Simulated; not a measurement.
# The cost of calculations on Zr2Cl

The system is a crystal of composition Zr2Cl. A run at the r²SCAN level (6 atoms, 12×12×12 k mesh) needed 3.7 min, on 1 thread of an Intel Xeon at 2.5 GHz (Skylake/Cascade Lake).

Cell: 6 atoms, space group R-3m, edges of 15.310 Å, angles of 12.5°, 24.46 Å³ per atom. Single points with forces and stress, run with an electronic-structure code. Settings: a 12×12×12 k mesh; no spin polarisation. Hardware for each run: 1 thread of an Intel Xeon at 2.5 GHz (Skylake/Cascade Lake).

| Method | Basis | Gap (eV) | Pressure (GPa) | Largest force (eV/Å) | Wall time | Notes |
| --- | --- | --- | --- | --- | --- | --- |
| PBE | PAW, 420 eV | none | 0.0 | 0.002 | 6.8 min | also bands on a path, DOS, Bader charges and populations |
| r²SCAN | PAW, 500 eV | none | 0.1 | 0.156 | 3.7 min |  |

No ratio is drawn from the two times, since the runs differ in settings.

The r²SCAN run was launched with `dft run input.yaml --threads 1 --pin off --max-ram 2560MiB --backend cpu --events-out ev --progress --plain --runs-dir out`.

Each time is the wall time of a single run on a shared host, where other jobs can slow it. The program was a development build of December 2026, and later builds may differ in speed. The results hold for the settings shown, and need not be converged.
